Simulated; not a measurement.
# Timings for BSi2H2F: r²SCAN, CCSD(T) and more

BSi2H2F (SMILES FB[Si]=[SiH+]) has 6 atoms, and is taken here with a charge of +1 and with spin multiplicity 2. A run at the CCSD(T)/def2-SVP level (74 basis functions) needed 11 s, on 1 thread of an Intel Xeon 6975P-C (Granite Rapids). Every run below took under a minute.

Neighbour distances include: Si–Si 2.25 Å, B–Si 2.09 Å, B–F 1.29 Å, Si–H 1.51 Å. Single points, computed with an electronic-structure code. Settings: unrestricted. Each run used 1 thread of an Intel Xeon 6975P-C (Granite Rapids).
- MP2 (def2-TZVPP, 174 functions; 12 frozen orbitals): 30 s; energy −703.39358 hartree, correlation energy −0.49227 hartree
- CCSD(T) (def2-SVP, 74 functions; 12 frozen orbitals): 11 s; energy −702.99978 hartree, correlation energy −0.45490 hartree

No cost ratio is given, since the runs differ in settings. ⟨S²⟩ of the unrestricted determinant reaches 1.39, against 0.75 for a pure spin state. The T1 diagnostic reaches 0.060, so coupled cluster is less dependable here than usual.

Another geometry was used too. Neighbour distances include: Si–Si 2.22 Å, B–Si 2.05 Å, B–F 1.30 Å, Si–H 1.49 Å. Single point, run with an electronic-structure code. Settings: def2-SVP (74 functions); unrestricted; no search from other starts. r²SCAN-D4 took 3.0 s on 1 thread of an Intel Xeon 6975P-C (Granite Rapids). Result: energy −704.10995 hartree.

The CCSD(T)/def2-SVP run was launched with `dft run input.yaml --threads 1 --pin off --max-ram 2610MiB --events-out events.jsonl --progress --plain --runs-dir runs`.

Times are wall-clock times, each measured once on a shared host, where other jobs can slow it. The times of the program are those of a development build of December 2026. Unless noted, its times include a search for a lower state from other starts. Results belong to these settings; their convergence is not shown here.
